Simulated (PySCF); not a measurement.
# The cost of calculations on YbN3O9

YbN3O9 has 13 atoms, and is taken here as neutral and with spin multiplicity 1. A run at the B3LYP level (201 basis functions) finished in 14 s in PySCF, on 4 threads of an Intel Xeon 6975P-C (Granite Rapids), building on an earlier run. Every run below took under a minute.

Neighbour distances: Yb–O 2.28 Å, Yb–N 2.72 Å, N–O 1.20 to 1.31 Å. Single points with forces, run with PySCF 2.14.0. Settings: Yb lcecp-1-SVP with ECP59, O def2-SVP, N def2-SVP (201 functions); density fitting; 13 f electrons in the core, outside the multiplicity; started from an earlier run. Hardware for each run: 4 threads of an Intel Xeon 6975P-C (Granite Rapids).
- BP86: 12 s; energy −880.07583 hartree, HOMO–LUMO gap 3.74 eV
- HF: 7.1 s; energy −875.20349 hartree, HOMO–LUMO gap 15.46 eV
- B3LYP: 14 s; energy −879.94303 hartree, HOMO–LUMO gap 5.96 eV
- PBE0: 15 s; energy −879.06486 hartree, HOMO–LUMO gap 6.55 eV

No ratio to BP86 is drawn for B3LYP or PBE0, because of a start from an earlier run.

The B3LYP run was launched with `OMP_NUM_THREADS=4 python run.py`.

Each time is the wall time of a single run on a host shared with other jobs, which makes it rough. Results belong to these settings; their convergence is not shown here.
